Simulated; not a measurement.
Timings for VGe: PBE, RPA@PBE and more

VGe has 2 atoms, and is taken here with a charge of +1 and with spin multiplicity 3, which need not be its ground state. A run at the RPA@PBE/def2-SVP level (63 basis functions) needed 71 s, on 1 thread of an Intel Xeon at 2.6 GHz.

Neighbour distances: V–Ge 2.36 Å. Single points, run with an electronic-structure code. Settings: def2-SVP (63 functions); unrestricted. Each run used 1 thread of an Intel Xeon at 2.6 GHz.

Method   Energy (hartree)  Correlation energy (hartree)  Wall time  Notes
PBE      −3019.70806       –                             66 s
revPBE   −3019.99748       –                             64 s
r²SCAN   −3020.21560       –                             2.2 min    also forces
HF       −3017.59460       –                             36 s
B3LYP    −3020.30904       –                             75 s
PBE0     −3019.77682       –                             2.7 min    also forces
r²SCANh  −3020.19680       –                             99 s
B2PLYP   −3019.55607       –                             2.1 min    23 frozen orbitals
RPA@PBE  −3017.79553       −0.32456                      71 s       23 frozen orbitals

No ratio to PBE is drawn for the higher levels, because of different settings or searches for a lower state. ⟨S²⟩ of the unrestricted determinant reaches 3.76, against 2.00 for a pure spin state.

The RPA@PBE run was launched with:
    dft run in.yaml --threads 1 --pin off --events-out ev --progress --plain --max-ram 2393MiB

Each time is the wall time of a single run on a shared host, where other jobs can slow it. The program was a development build of December 2026, and later builds may differ in speed. Unless noted, its times include a search for a lower state from other starts. The results hold for the settings shown, and need not be converged.
